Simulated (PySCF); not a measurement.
# The cost of calculations on C4H10BO2

C4H10BO2 has 17 atoms, and is taken here with a charge of −1 and with spin multiplicity 1. A TDDFT calculation at the B3LYP/def2-SVPD level (226 basis functions) needed 63 s in PySCF, on 1 thread of an Arm Neoverse N1. Every run below took under five minutes.

Neighbour distances include: C–O 1.38 to 1.40 Å, B–O 1.61 to 1.70 Å, C–C 1.47 to 1.59 Å, B–C 1.68 Å. No bond of normal length joins C4H7BO2, H, H and H, which come within 1.52 Å. TDDFT calculation with polarisability, run with PySCF 2.14.0 (with in-house routines). Settings: def2-SVPD (226 functions); density fitting. B3LYP (5 singlets and 2 triplets) took 63 s on 1 thread of an Arm Neoverse N1. Result: lowest singlet excitation 3.57 eV, HOMO–LUMO gap 4.37 eV.

The geometry is the same as above. NMR calculation with field gradients and a triplet excitation, run with PySCF 2.14.0 (with in-house routines). Settings: pcSseg-1 (169 functions); density fitting. PBE0 took 44 s on 1 thread of an Arm Neoverse N1. Result: mean C shielding 84.1 ppm, mean H shielding 25.76 ppm, HOMO–LUMO gap 4.80 eV.

Each time is the wall time of a single run on a host shared with other jobs, which makes it rough. Results belong to these settings; their convergence is not shown here.
